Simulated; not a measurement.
TiS3 at 3 levels of theory: results, times and hardware

TiS3 has 4 atoms, and is taken here as neutral and with spin multiplicity 3, which need not be its ground state. A run at the PBE0-D4/def2-TZVPD level (186 basis functions) finished in 58 s, on 4 threads of an AMD EPYC 7R43 (Zen 3).

Neighbour distances: Ti–S 2.17 Å. Single points, computed with an electronic-structure code. Settings: def2-TZVPD (186 functions); unrestricted; no search from other starts. Hardware for each run: 4 threads of an AMD EPYC 7R43 (Zen 3).

Method     Energy (hartree)  Wall time  Notes
PBE-D4     −2043.41103       11 s       started from an earlier run
r²SCAN-D4  −2044.01460       23 s       started from an earlier run
PBE0-D4    −2043.48680       58 s

No ratio to PBE-D4 is drawn for r²SCAN-D4 or PBE0-D4, because of different settings or a start from an earlier run.

The PBE0-D4 run was launched with:
    dft run in.yaml --threads 4 --pin off --events-out ev --progress --plain --max-ram 3916MiB

Each time is the wall time of a single run on a shared host, where other jobs can slow it. The times of the program are those of a development build of December 2026. Results belong to these settings; their convergence is not shown here.
